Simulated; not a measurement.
# The cost of calculations on VO

The system is a crystal of composition VO. A run at the r²SCAN level (4 atoms, 12×12×12 k mesh) took 55 s, on 1 thread of an AMD EPYC 7R43 (Zen 3). Every run below took under a minute.

Cell: 4 atoms, space group R-3m, edges of 5.131 Å, angles of 36.3°, 10.59 Å³ per atom. Single points with forces, stress and populations, run with an electronic-structure code. Settings: a 12×12×12 k mesh; spin-polarised. Each run used 1 thread of an AMD EPYC 7R43 (Zen 3).

| Method | Basis | Gap (eV) | Pressure (GPa) | Wall time |
| --- | --- | --- | --- | --- |
| PBE | PAW, 420 eV | 0.55 | −11.7 | 25 s |
| PBEsol | PAW, 420 eV | 0.36 | −20.3 | 27 s |
| r²SCAN | PAW, 500 eV | 1.70 | −12.2 | 55 s |

No ratio to PBE is drawn for r²SCAN, since the runs differ in settings.

The r²SCAN run was launched with `dft run input.yaml --threads 1 --pin off --max-ram 2560MiB --backend cpu --events-out ev --progress --plain --runs-dir out`.

Times are wall-clock times, each measured once on a shared host, where other jobs can slow it. The program was a development build of December 2026, and later builds may differ in speed. With spin, its times can include a search for a lower state. Gaps are read on the k mesh, which can miss the band edges. Some runs may not have reached the lowest state. The results hold for the settings shown, and need not be converged.
